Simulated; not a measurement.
Timings for Au5Se2: PBE, RPA@PBE and more

Au5Se2 has 7 atoms, and is taken here with a charge of +1 and with spin multiplicity 1. A run at the RPA@PBE/def2-TZVP level (296 basis functions) took 37 s, on 4 threads of an Arm Neoverse V2, building on an earlier run.

Neighbour distances: Au–Se 2.39 to 2.45 Å. Single points, run with an electronic-structure code. Settings: def2-TZVP (296 functions); no search from other starts; core potential; started from an earlier run. Hardware for each run: 4 threads of an Arm Neoverse V2.

Method      Energy (hartree)  Correlation energy (hartree)  HOMO–LUMO gap (eV)  Wall time  Notes
LDA         −5473.98298       –                             2.07                5.0 s
PBE-D4      −5481.27587       –                             2.13                13 s       also forces
r²SCAN-D4   −5482.03580       –                             2.50                23 s
HSE06-D4    −5481.19059       –                             3.26                24 s
PBE0-D4     −5481.18534       –                             4.00                24 s
r²SCAN0-D4  −5481.71389       –                             4.26                35 s
MP2         −5476.30051       −2.65823                      –                   26 s       18 frozen orbitals
RPA@PBE     −5476.93176       −3.46633                      –                   37 s       18 frozen orbitals

No ratio to PBE-D4 is drawn for the higher levels, since the runs differ in settings.

The RPA@PBE run was launched with:
    dft run in.yaml --threads 4 --pin off --events-out ev --progress --plain --max-ram 4787MiB

Each time is the wall time of a single run on a host shared with other jobs, which makes it rough. The times of the program are those of a development build of December 2026. Results belong to these settings; their convergence is not shown here.
